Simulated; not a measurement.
# C6Nb: results and run times by method

C6Nb has 7 atoms, and is taken here as neutral and with spin multiplicity 2. A run at the CCSD(T)/def2-SVP level (115 basis functions) took 59 s, on 4 threads of an Arm Neoverse V2, building on an earlier run.

Neighbour distances: Nb–C 1.98 to 2.94 Å, C–C 1.29 to 1.37 Å. Single points, run with an electronic-structure code. Settings: unrestricted; no search from other starts; core potential; started from an earlier run. Hardware for each run: 4 threads of an Arm Neoverse V2.

| Method | Basis | Energy (hartree) | Correlation energy (hartree) | Dipole (D) | Wall time | Notes |
| --- | --- | --- | --- | --- | --- | --- |
| PBE-D4 | def2-TZVP (226 functions) | −285.11659 | – | – | 4.4 s |  |
| r²SCAN-D4 | def2-TZVP (226 functions) | −285.26146 | – | 6.26 | 11 s | also forces |
| HF | def2-TZVP (226 functions) | −283.34109 | – | – | 11 s |  |
| PBE0-D4 | def2-TZVP (226 functions) | −285.05861 | – | – | 7.5 s |  |
| PBE-QIDH | def2-TZVP (226 functions) | −284.89008 | – | – | 35 s | 6 frozen orbitals |
| MP2 | def2-TZVP (226 functions) | −284.42204 | −1.08094 | – | 7.5 s | 6 frozen orbitals |
| RPA@PBE | def2-TZVP (226 functions) | −285.07329 | −1.88319 | – | 9.0 s | 6 frozen orbitals |
| CCSD(T) | def2-SVP (115 functions) | −284.09545 | −1.02581 | – | 59 s | 6 frozen orbitals |

No ratio to PBE-D4/def2-TZVP is drawn for the higher levels, because of different settings or a start from an earlier run. ⟨S²⟩ of the unrestricted determinant reaches 3.75, against 0.75 for a pure spin state. The T1 diagnostic reaches 0.085, so coupled cluster is less dependable here than usual.

The CCSD(T)/def2-SVP run was launched with `dft run in.yaml --threads 4 --pin off --events-out ev --progress --plain --max-ram 4787MiB`.

Times are wall-clock times, each measured once on a host shared with other jobs, which makes it rough. The program was a development build of December 2026, and later builds may differ in speed. Results belong to these settings; their convergence is not shown here.
